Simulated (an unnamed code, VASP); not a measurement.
# FeSb: results and run times by method

The system is a crystal of composition FeSb. A run at the HSE06 level (4 atoms, 4×4×3 k mesh) took 7.3 min in the unnamed code, on 2 threads of an Intel Xeon Platinum 8488C (Sapphire Rapids).

Cell: 4 atoms, space group P6_3/mmc, edges of 4.060, 4.060 and 5.130 Å, angles of 90°, 90° and 120°, 18.31 Å³ per atom. Single points with forces, stress and bands on a path, computed with the unnamed code. Settings: spin-polarised.

| Method | Basis | k mesh | Gap (eV) | Pressure (GPa) | Largest force (eV/Å) | Net moment (μB) | Wall time | Hardware | Notes |
| --- | --- | --- | --- | --- | --- | --- | --- | --- | --- |
| LDA | all-electron LAPW | 8×8×5 | none | −13.3 | 0.000 | 2.67 | 35 s | 4 threads, Arm Neoverse V2 |  |
| PBEsol | all-electron LAPW | 8×8×5 | none | −9.1 | 0.000 | 3.00 | 36 s | 4 threads, Arm Neoverse V2 |  |
| r²SCAN | PAW, 500 eV | 8×8×5 | none | 2.2 | 0.030 | 4.56 | 6.6 min | 2 threads, Intel Xeon 6975P-C (Granite Rapids) | also band characters |
| HSE06 | PAW, 420 eV | 4×4×3 | none | 11.7 | 0.000 | 5.95 | 7.3 min | 2 threads, Intel Xeon Platinum 8488C (Sapphire Rapids) | also fields on a grid |

No ratio to LDA is drawn for r²SCAN or HSE06, since the runs differ in hardware and settings.

The starting cell is the same as above. Relaxations of cell and atoms, run with the unnamed code. Settings: spin-polarised.

| Method | Basis | k mesh | Relaxed volume (Å³/atom) | Gap (eV) | Net moment (μB) | Wall time | Hardware | Notes |
| --- | --- | --- | --- | --- | --- | --- | --- | --- |
| PBE-D4 | PAW, 420 eV | 8×8×5 | 16.88 | none | 2.26 | 23 s | 2 threads, Intel Xeon Platinum 8375C (Ice Lake) |  |
| r²SCAN | PAW, 500 eV | 12×12×8 | 18.69 | none | 4.81 | 17 min | 1 thread, Intel Xeon at 2.5 GHz (Skylake/Cascade Lake) | also populations and fields on a grid |

No cost ratio is given, since the runs differ in hardware and settings.

The cell is the same as at the start above. Single points with forces, stress and populations, computed with VASP 6.6.1. Settings: spin-polarised.

| Method | Basis | k mesh | Gap (eV) | Pressure (GPa) | Net moment (μB) | Notes |
| --- | --- | --- | --- | --- | --- | --- |
| PBE | PAW (Fe, Sb), 520 eV | 8×8×5 | none | −4.1 | 2.95 | also fields on a grid |
| r²SCAN | PAW (Fe, Sb), 660 eV | 4×4×3 | none | 0.8 | 4.59 |  |
| PBE0 | PAW (Fe, Sb), 520 eV | 4×4×3 | none | 2.9 | 4.88 | also fields on a grid |

The HSE06 run was launched with `dft run input.yaml --threads 2 --pin off --max-ram 5632MiB --backend cpu --events-out ev --progress --plain --runs-dir out`.

Each time is the wall time of a single run on a host shared with other jobs, which makes it rough. The times of the unnamed code are those of a development build of December 2026. With spin, its times can include a search for a lower state. Some runs may not have reached the lowest state. Results belong to these settings; their convergence is not shown here.
